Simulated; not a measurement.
# The cost of calculations on AlBH3

AlBH3 has 5 atoms, and is taken here with a charge of +1 and with spin multiplicity 1. A run at the CCSDT(Q)/cc-pVTZ level (106 basis functions) took 2.6 s, on one NVIDIA H100 GPU and 2 threads of an AMD EPYC 7R13 (Zen 3). Every run below took under ten seconds.

Neighbour distances: Al–B 2.04 Å, Al–H 1.59 Å, B–H 1.19 Å. Single points, computed with an electronic-structure code. Settings: cc-pVTZ (106 functions).

| Method | Energy (hartree) | Correlation energy (hartree) | HOMO–LUMO gap (eV) | Wall time | Hardware | Notes |
| --- | --- | --- | --- | --- | --- | --- |
| PBE | −268.48181 | – | 1.80 | 0.81 s | 1 thread, AMD EPYC 7R13 (Zen 3) |  |
| r²SCAN | −268.62137 | – | – | 1.8 s | 1 thread, AMD EPYC 7R13 (Zen 3) | also forces |
| HF | −267.99352 | – | – | 1.4 s | 1 thread, AMD EPYC 7R13 (Zen 3) | unrestricted |
| B3LYP | −268.70816 | – | – | 1.0 s | 1 thread, AMD EPYC 7R13 (Zen 3) |  |
| CAM-B3LYP | −268.65706 | – | – | 1.1 s | 1 thread, AMD EPYC 7R13 (Zen 3) |  |
| PBE0 | −268.51601 | – | 3.80 | 1.3 s | 1 thread, AMD EPYC 7R13 (Zen 3) | also forces |
| B2PLYP | −268.53178 | – | – | 1.5 s | 1 thread, AMD EPYC 7R13 (Zen 3) | 6 frozen orbitals |
| RPA@PBE | −268.29670 | −0.33183 | – | 1.6 s | 1 thread, AMD EPYC 7R13 (Zen 3) | 6 frozen orbitals |
| CCSD(T) | −268.17071 | −0.17718 | – | 9.0 s | 1 thread, AMD EPYC 7R13 (Zen 3) | 6 frozen orbitals; also forces |
| BCCD(T) | −268.17072 | −0.17719 | – | 2.5 s | 1 thread, AMD EPYC 7R13 (Zen 3) | 6 frozen orbitals |
| CCSDT(Q) | −268.17175 | −0.17823 | – | 2.6 s | 1 × NVIDIA H100 + 2 threads, AMD EPYC 7R13 (Zen 3) | 6 frozen orbitals |

At the same numerical settings on the same kind of machine, B2PLYP took about 1.5 times as long as B3LYP, RPA@PBE about 1.5 times and BCCD(T) about 2.4 times. No ratio to B3LYP is drawn for CCSD(T) or CCSDT(Q), since the runs differ in hardware or settings. CCSDT(Q) lies 1.04 millihartree below CCSD(T).

The CCSDT(Q) run was launched with `dft run in.yaml --threads 2 --pin off --events-out ev --progress --plain --max-ram 15360MiB --backend cuda --devices 0, --max-vram 18GiB`.

Each time is the wall time of a single run on a shared host, where other jobs can slow it. Other jobs may have used the GPU too. The program was a development build of December 2026, and later builds may differ in speed. Unless noted, its times include a search for a lower state from other starts. The results hold for the settings shown, and need not be converged.
